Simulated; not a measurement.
What r²SCAN and CCSD(T) cost for C2HFSi

C2HFSi (SMILES FC=C=[Si]) has 5 atoms, and is taken here as neutral and with spin multiplicity 1. A run at the CCSD(T)/def2-TZVPP level (149 basis functions) finished in 41 s, on 1 thread of an AMD EPYC 7R43 (Zen 3). Every run below took under a minute.

Neighbour distances: Si–C 1.76 Å, C–F 1.39 Å, C–C 1.30 Å, C–H 1.09 Å. Single points, run with an electronic-structure code. Each run used 1 thread of an AMD EPYC 7R43 (Zen 3).

Method     Basis                    Energy (hartree)  Wall time  Notes
r²SCAN-D4  def2-SVP (65 functions)  −465.67773        1.6 s      no search from other starts
HF         STO-3G (25 functions)    −458.84361        0.34 s

No ratio is drawn from the two times, since the runs differ in settings.

Another geometry was used too. Neighbour distances: Si–C 1.69 Å, C–F 1.32 Å, C–C 1.33 Å, C–H 1.10 Å. Single point, computed with an electronic-structure code. Settings: def2-TZVPP (149 functions). CCSD(T) (8 frozen orbitals) took 41 s on 1 thread of an AMD EPYC 7R43 (Zen 3). Result: energy −465.34430 hartree, correlation energy −0.69725 hartree.

The CCSD(T)/def2-TZVPP run was launched with:
    dft run input.yaml --threads 1 --pin off --max-ram 2610MiB --events-out events.jsonl --progress --plain --runs-dir runs

Times are wall-clock times, each measured once on a host shared with other jobs, which makes it rough. The program was a development build of December 2026, and later builds may differ in speed. Unless noted, its times include a search for a lower state from other starts. The results hold for the settings shown, and need not be converged.
